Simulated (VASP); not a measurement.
# How long does PBE0 take for NaAlS2?

The system is a crystal of composition NaAlS2. A run at the PBE0 level (4 atoms, 6×6×4 k mesh) took 12 min in VASP, with 4 MPI ranks on an Intel Xeon Platinum 8488C (Sapphire Rapids).

Cell: 4 atoms, space group P3m1, edges of 3.855, 3.855 and 7.223 Å, angles of 90°, 90° and 120°, 23.24 Å³ per atom. Single point with forces and stress, computed with VASP 6.6.1. Settings: plane waves to 400 eV with PAW (Al, Na_pv, S); a 6×6×4 k mesh; no spin polarisation. PBE0 took 12 min with 4 MPI ranks on an Intel Xeon Platinum 8488C (Sapphire Rapids). Result: gap 2.39 eV, pressure −0.2 GPa, largest force 0.071 eV/Å.

The time of PBE0 includes a first step with PBE, which took 8.0 s.

Another cell: 4 atoms, space group P3m1, edges of 3.874, 3.874 and 7.198 Å, angles of 90°, 90° and 120°, 23.39 Å³ per atom. Single point with forces and stress, run with VASP 6.6.1. Settings: plane waves to 400 eV with PAW (Al, Na_pv, S); a 6×6×4 k mesh; no spin polarisation. HSE06 took 45 min with 4 MPI ranks on an AMD EPYC 7R13 (Zen 3). Result: gap 1.66 eV, pressure −0.3 GPa, largest force 0.060 eV/Å.

The time of HSE06 includes a first step with PBE, which took 55 s. A busy host probably lengthened the run of HSE06.

Each step of the PBE0 run was launched with `mpirun -np 4 vasp_std > vasp.out`.

Each time is the wall time of a single run on a host shared with other jobs, which makes it rough. Gaps are read on the k mesh, which can miss the band edges. Results belong to these settings; their convergence is not shown here.
